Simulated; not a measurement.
# LiAlGeSiH2: results and run times by method

LiAlGeSiH2 has 6 atoms, and is taken here as neutral and with spin multiplicity 1. A run at the r²SCAN-D4/def2-SVP level (87 basis functions) needed 2.8 s, on 2 threads of an Arm Neoverse V1. Every run below took under ten seconds.

Neighbour distances include: Ge–Si 2.33 Å, Al–Ge 2.39 Å, Li–Ge 2.73 Å, Al–Si 2.45 Å. Single points, run with an electronic-structure code. Hardware for each run: 2 threads of an Arm Neoverse V1.

| Method | Basis | Energy (hartree) | Wall time | Notes |
| --- | --- | --- | --- | --- |
| r²SCAN-D4 | def2-SVP (87 functions) | −2617.03994 | 2.8 s | no search from other starts |
| HF | STO-3G (43 functions) | −2584.76777 | 0.24 s |  |

No cost ratio is given, since the runs differ in settings.

The r²SCAN-D4/def2-SVP run was launched with `dft run input.yaml --threads 2 --pin off --max-ram 4350MiB --events-out events.jsonl --progress --plain --runs-dir runs`.

Times are wall-clock times, each measured once on a shared host, where other jobs can slow it. The times of the program are those of a development build of December 2026. Unless noted, its times include a search for a lower state from other starts. The results hold for the settings shown, and need not be converged.
